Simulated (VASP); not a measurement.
# How long does HSE06 take for VSi11C12?

The system is a supercell of composition VSi11C12. A run at the HSE06 level (24 atoms, 2×2×2 k mesh) took 7.9 min in VASP, with 4 MPI ranks on an Intel Xeon Platinum 8559C (Emerald Rapids). Every run below took under ten minutes.

Cell: 24 atoms, edges of 9.245, 6.163 and 6.163 Å, angles of 60°, 10.35 Å³ per atom. Single points with forces, stress and populations, computed with VASP 6.6.1. Settings: plane waves to 450 eV with PAW (C, Si, V_sv); spin-polarised; symmetry off; total moment held. Each run used 4 MPI ranks on an Intel Xeon Platinum 8559C (Emerald Rapids).
- PBEsol (2×3×3 mesh): 2.5 min; largest force 0.562 eV/Å, net moment 1.00 μB
- HSE06 (2×2×2 mesh; PRECFOCK = Fast; NKRED = 2): 7.9 min; largest force 0.295 eV/Å, net moment 1.00 μB

No cost ratio is given, since the runs differ in settings. The time of HSE06 includes a first step with PBE, which took 1.8 min.

Each step of the HSE06 run was launched with `mpirun -np 4 vasp_std > vasp.out`.

Times are wall-clock times, each measured once on a shared host, where other jobs can slow it. The results hold for the settings shown, and need not be converged.
